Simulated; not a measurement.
# Timings for CH4BN: PBE, CCSD(T) and more

CH4BN has 7 atoms, and is taken here as neutral and with spin multiplicity 1. A run at the CCSD(T)/def2-TZVPP level (149 basis functions) took 13 s, on 2 threads of an Arm Neoverse V1.

Neighbour distances include: C–N 1.47 Å, B–N 1.71 Å, B–C 1.58 Å, N–H 1.01 Å. Single points, computed with an electronic-structure code. Settings: def2-TZVPP (149 functions). Each one ran with 2 threads of an Arm Neoverse V1.

| Method | Energy (hartree) | Correlation energy (hartree) | HOMO–LUMO gap (eV) | Wall time | Notes |
| --- | --- | --- | --- | --- | --- |
| PBE-D4 | −119.86220 | – | – | 1.2 s |  |
| r²SCAN-D4 | −119.94708 | – | – | 2.4 s |  |
| B3LYP-D4 | −120.03726 | – | – | 1.6 s |  |
| PBE0-D4 | −119.87616 | – | 4.10 | 1.5 s |  |
| ωB97M-V | −119.97057 | – | – | 4.5 s |  |
| CCSD(T) | −119.76226 | −0.51945 | – | 13 s | 3 frozen orbitals |

On like hardware and at like settings, r²SCAN-D4 took about 1.9 times as long as PBE-D4, ωB97M-V about 3.6 times and CCSD(T) about 10 times.

The CCSD(T) run was launched with `dft run in.yaml --threads 2 --pin off --events-out ev --progress --plain --max-ram 4352MiB`.

Times are wall-clock times, each measured once on a shared host, where other jobs can slow it. The program was a development build of December 2026, and later builds may differ in speed. Unless noted, its times include a search for a lower state from other starts. Results belong to these settings; their convergence is not shown here.
